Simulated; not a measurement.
# NaLiGa2Si4O12: results and run times by method

The system is a crystal of composition NaLiGa2Si4O12. A run at the r²SCAN level (20 atoms, 4×4×4 k mesh) took 2.1 min, on 1 thread of an Arm Neoverse V1. Every run below took under five minutes.

Cell: 20 atoms, space group C2, edges of 6.529, 6.529 and 5.342 Å, angles of 104.2°, 104.2° and 84°, 10.69 Å³ per atom. Single points with forces, stress, populations and field gradients, computed with an electronic-structure code. Settings: a 4×4×4 k mesh; no spin polarisation. Each one ran with 1 thread of an Arm Neoverse V1.
- PBE (plane waves to 420 eV with PAW): 73 s; gap 4.26 eV, pressure 0.3 GPa, largest force 0.227 eV/Å
- r²SCAN (plane waves to 500 eV with PAW): 2.1 min; gap 4.98 eV, pressure −6.3 GPa, largest force 0.355 eV/Å

No ratio is drawn from the two times, since the runs differ in settings.

The r²SCAN run was launched with `dft run input.yaml --threads 1 --pin off --max-ram 2560MiB --backend cpu --events-out ev --progress --plain --runs-dir out`.

Times are wall-clock times, each measured once on a shared host, where other jobs can slow it. The times of the program are those of a development build of December 2026. Gaps are read on the k mesh, which can miss the band edges. The results hold for the settings shown, and need not be converged.
